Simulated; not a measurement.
# C2H8OSn at 7 levels of theory: results, times and hardware

C2H8OSn has 12 atoms, and is taken here with a charge of +1 and with spin multiplicity 2. A run at the CCSD/def2-SVP level (108 basis functions) finished in 8.2 min, on 1 thread of an Arm Neoverse V1. Every run below took under ten minutes.

Neighbour distances include: Sn–O 1.98 Å, Sn–C 2.13 to 2.14 Å, Sn–H 1.72 Å, O–H 0.96 Å. Single points, computed with an electronic-structure code. Settings: def2-SVP (108 functions); unrestricted; core potential. Hardware for each run: 1 thread of an Arm Neoverse V1.

| Method | Energy (hartree) | Correlation energy (hartree) | Wall time | Notes |
| --- | --- | --- | --- | --- |
| PBE | −369.88108 | – | 26 s |  |
| SVWN5 | −368.42396 | – | 14 s |  |
| r²SCAN | −370.07070 | – | 52 s |  |
| HF | −368.15310 | – | 37 s |  |
| PBE0 | −369.89920 | – | 41 s |  |
| MP2 | −368.70214 | −0.54905 | 28 s | 7 frozen orbitals |
| CCSD | −368.77249 | −0.61939 | 8.2 min | 7 frozen orbitals |

No ratio to PBE is drawn for the higher levels, because of different settings or searches for a lower state. MP2 gives 89 % of the correlation energy of CCSD. The T1 diagnostic reaches 0.063, so coupled cluster is less dependable here than usual.

The CCSD run was launched with `dft run in.yaml --threads 1 --pin off --max-ram 2610MiB --events-out events.jsonl --progress --plain --runs-dir runs`.

Times are wall-clock times, each measured once on a host shared with other jobs, which makes it rough. The times of the program are those of a development build of December 2026. Unless noted, its times include a search for a lower state from other starts. The results hold for the settings shown, and need not be converged.
